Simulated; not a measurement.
# How long does CCSD(T) take for C3H9AlF3N?

C3H9AlF3N (SMILES C[CH]([AlH2-][NH3+])C(F)(F)F) has 17 atoms, and is taken here as neutral and with spin multiplicity 1. A run at the CCSD(T)/def2-SVP level (161 basis functions) took 73 s, on 4 threads of an Arm Neoverse V1. Every run below took under five minutes.

Neighbour distances include: Al–N 2.05 Å, Al–C 2.03 Å, C–F 1.35 to 1.37 Å, C–C 1.49 to 1.54 Å. Single points, computed with an electronic-structure code. Each run used 4 threads of an Arm Neoverse V1.
- MP2 (def2-TZVPP, 385 functions; 12 frozen orbitals): 14 s; energy −715.36114 hartree, correlation energy −1.57507 hartree
- CCSD(T) (def2-SVP, 161 functions; 12 frozen orbitals): 73 s; energy −714.45820 hartree, correlation energy −1.32254 hartree

No ratio is drawn from the two times, since the runs differ in settings.

Another geometry was used too. Neighbour distances include: Al–N 2.05 Å, Al–C 2.05 Å, C–F 1.34 to 1.37 Å, C–C 1.49 to 1.54 Å. Single point, computed with an electronic-structure code. Settings: def2-SVP (161 functions); no search from other starts. r²SCAN-D4 took 2.4 s on 4 threads of an Arm Neoverse V1. Result: energy −715.80475 hartree.

The CCSD(T)/def2-SVP run was launched with `dft run input.yaml --threads 4 --pin off --max-ram 7830MiB --events-out events.jsonl --progress --plain --runs-dir runs`.

Each time is the wall time of a single run on a shared host, where other jobs can slow it. The program was a development build of December 2026, and later builds may differ in speed. Unless noted, its times include a search for a lower state from other starts. The results hold for the settings shown, and need not be converged.
